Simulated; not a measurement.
# Timings for C4H4ClN3: r²SCAN, CCSD(T) and more

C4H4ClN3 (SMILES C=Cc1nc(Cl)n[nH]1) has 12 atoms, and is taken here as neutral and with spin multiplicity 1. A run at the CCSD(T)/def2-SVP level (136 basis functions) took 25 s, on 4 threads of an Arm Neoverse V1. Every run below took under a minute.

Neighbour distances include: C–Cl 1.72 Å, N–N 1.35 Å, C–N 1.33 to 1.36 Å, C–C 1.34 to 1.46 Å. Single points, computed with an electronic-structure code. Hardware for each run: 4 threads of an Arm Neoverse V1.
- MP2 (def2-TZVPP, 315 functions; 12 frozen orbitals): 9.6 s; energy −778.14957 hartree, correlation energy −1.41300 hartree
- CCSD(T) (def2-SVP, 136 functions; 12 frozen orbitals): 25 s; energy −777.44129 hartree, correlation energy −1.22531 hartree

No cost ratio is given, since the runs differ in settings.

Another geometry was used too. Neighbour distances include: C–Cl 1.68 Å, N–N 1.34 Å, C–N 1.32 to 1.35 Å, C–C 1.33 to 1.44 Å. Single point, computed with an electronic-structure code. Settings: def2-SVP (136 functions); no search from other starts. r²SCAN-D4 took 1.8 s on 4 threads of an Arm Neoverse V1. Result: energy −778.66986 hartree.

The CCSD(T)/def2-SVP run was launched with `dft run input.yaml --threads 4 --pin off --max-ram 7830MiB --events-out events.jsonl --progress --plain --runs-dir runs`.

Times are wall-clock times, each measured once on a host shared with other jobs, which makes it rough. The program was a development build of December 2026, and later builds may differ in speed. Unless noted, its times include a search for a lower state from other starts. The results hold for the settings shown, and need not be converged.
